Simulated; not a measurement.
# C2H5AlF: results and run times by method

C2H5AlF (SMILES C[CH2][Al+][F]) has 9 atoms, and is taken here with a charge of +1 and with spin multiplicity 3, which need not be its ground state. A run at the PBE0/def2-TZVPD level (202 basis functions) took 12 s, on 2 threads of an Intel Xeon at 2.5 GHz (Skylake/Cascade Lake). Every run below took under a minute.

Neighbour distances: Al–F 1.63 Å, Al–C 1.94 Å, C–C 1.54 Å, C–H 1.10 to 1.11 Å. Single point, run with an electronic-structure code. Settings: def2-TZVPD (202 functions); unrestricted. PBE0 took 12 s on 2 threads of an Intel Xeon at 2.5 GHz (Skylake/Cascade Lake). Result: energy −420.87999 hartree.

Another geometry was used too. Neighbour distances: Al–F 1.62 Å, Al–C 2.00 Å, C–C 1.53 Å, C–H 1.09 to 1.10 Å. Single point, run with an electronic-structure code. Settings: def2-SVP (85 functions); unrestricted; no search from other starts. r²SCAN-D4 took 4.2 s on 2 threads of an Intel Xeon at 2.5 GHz (Skylake/Cascade Lake). Result: energy −420.77778 hartree.

The PBE0/def2-TZVPD run was launched with `dft run input.yaml --threads 2 --pin off --max-ram 4350MiB --events-out events.jsonl --progress --plain --runs-dir runs`.

Times are wall-clock times, each measured once on a host shared with other jobs, which makes it rough. The program was a development build of December 2026, and later builds may differ in speed. Unless noted, its times include a search for a lower state from other starts. The results hold for the settings shown, and need not be converged.
